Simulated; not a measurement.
# InB17N18 at 3 levels of theory: results, times and hardware

The system is a supercell of composition InB17N18 with a charge of −1 per cell. A run at the HSE06 level (36 atoms, 1×1×1 shifted k mesh) took 43 s, on one NVIDIA H100 GPU and 2 threads of an AMD EPYC 7R13 (Zen 3), building on an earlier run. Every run below took under a minute.

Cell: 36 atoms, edges of 7.465, 7.465 and 6.495 Å, angles of 90°, 90° and 120°, 8.71 Å³ per atom. Single points with forces, computed with an electronic-structure code. Settings: a 1×1×1 shifted k mesh; spin-polarised; total moment held. Each one ran with one NVIDIA H100 GPU and 2 threads of an AMD EPYC 7R13 (Zen 3).

| Method | Basis | Gap (eV) | Largest force (eV/Å) | Net moment (μB) | Wall time | Notes |
| --- | --- | --- | --- | --- | --- | --- |
| PBE | PAW (an earlier set), 550 eV | 0.63 | 0.014 | 1.00 | 5.6 s |  |
| r²SCAN | PAW (an earlier set), 500 eV | 1.11 | 0.319 | 1.00 | 3.5 s |  |
| HSE06 | PAW (an earlier set), 420 eV | 1.72 | 0.472 | 1.00 | 43 s | started from an earlier run; also populations, field gradients and analysis of states |

No ratio to PBE is drawn for r²SCAN or HSE06, since the runs differ in settings.

Times are wall-clock times, each measured once on a shared host, where other jobs can slow it. Other jobs may have used the GPU too. The program was a development build of December 2026, and later builds may differ in speed. With spin, its times can include a search for a lower state. Gaps lie between the cell's highest filled and lowest empty level on the k mesh. The 1×1×1 mesh is coarse, and a denser one would cost more. Results belong to these settings; their convergence is not shown here.
